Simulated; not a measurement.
# NaSiH3SO at 2 levels of theory: results, times and hardware

NaSiH3SO has 7 atoms, and is taken here as neutral and with spin multiplicity 1. A run at the r²SCAN-D4/def2-SVP level (80 basis functions) needed 1.6 s, on 2 threads of an Arm Neoverse V1.

Neighbour distances include: Na–Si 2.79 Å, Si–O 1.50 Å, Na–O 2.10 Å, S–H 1.32 to 1.33 Å. No bond of normal length joins NaSiHO and H2S, which come within 1.84 Å. Single points, computed with an electronic-structure code. Each run used 2 threads of an Arm Neoverse V1.
- r²SCAN-D4 (def2-SVP, 80 functions; no search from other starts): 1.6 s; energy −926.50091 hartree
- HF (STO-3G, 35 functions): 0.12 s; energy −914.07651 hartree

No cost ratio is given, since the runs differ in settings.

The r²SCAN-D4/def2-SVP run was launched with `dft run input.yaml --threads 2 --pin off --max-ram 4350MiB --events-out events.jsonl --progress --plain --runs-dir runs`.

Each time is the wall time of a single run on a shared host, where other jobs can slow it. The times of the program are those of a development build of December 2026. Unless noted, its times include a search for a lower state from other starts. The results hold for the settings shown, and need not be converged.
